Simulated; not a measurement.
C10H15Ga at 7 levels of theory: results, times and hardware

C10H15Ga has 26 atoms, and is taken here as neutral and with spin multiplicity 1. A run at the RPA@PBE/def2-SVP level (247 basis functions) finished in 20 s, on 4 threads of an Arm Neoverse V2, building on an earlier run. Every run below took under a minute.

Neighbour distances: Ga–C 2.43 Å, C–C 1.44 to 1.50 Å, C–H 1.11 Å. Single points, computed with an electronic-structure code. Settings: no search from other starts. Hardware for each run: 4 threads of an Arm Neoverse V2.

Method     Basis                      Energy (hartree)  Correlation energy (hartree)  HOMO–LUMO gap (eV)  Wall time  Notes
PBE-D4     def2-SVP (247 functions)   −2313.66674       –                             4.41                5.5 s      started from an earlier run
r²SCAN-D4  def2-TZVP (448 functions)  −2314.87501       –                             4.70                22 s       started from an earlier run
HF         6-31G (147 functions)      −2310.19989       –                             10.33               2.5 s
B3LYP-D4   6-31G (147 functions)      −2314.65373       –                             5.48                4.7 s
PBE0-D4    def2-SVP (247 functions)   −2313.76598       –                             6.08                9.5 s      started from an earlier run
MP2        def2-SVP (247 functions)   −2311.75277       −1.60718                      –                   9.5 s      19 frozen orbitals; started from an earlier run
RPA@PBE    def2-SVP (247 functions)   −2312.59663       −2.53896                      –                   20 s       19 frozen orbitals; started from an earlier run

With matching settings and hardware, B3LYP-D4/6-31G took about 1.9 times as long as HF/6-31G. No ratio to HF/6-31G is drawn for PBE0-D4/def2-SVP, MP2/def2-SVP or RPA@PBE/def2-SVP, since the runs differ in settings.

The RPA@PBE/def2-SVP run was launched with:
    dft run in.yaml --threads 4 --pin off --events-out ev --progress --plain --max-ram 6963MiB

Each time is the wall time of a single run on a shared host, where other jobs can slow it. The program was a development build of December 2026, and later builds may differ in speed. The results hold for the settings shown, and need not be converged.
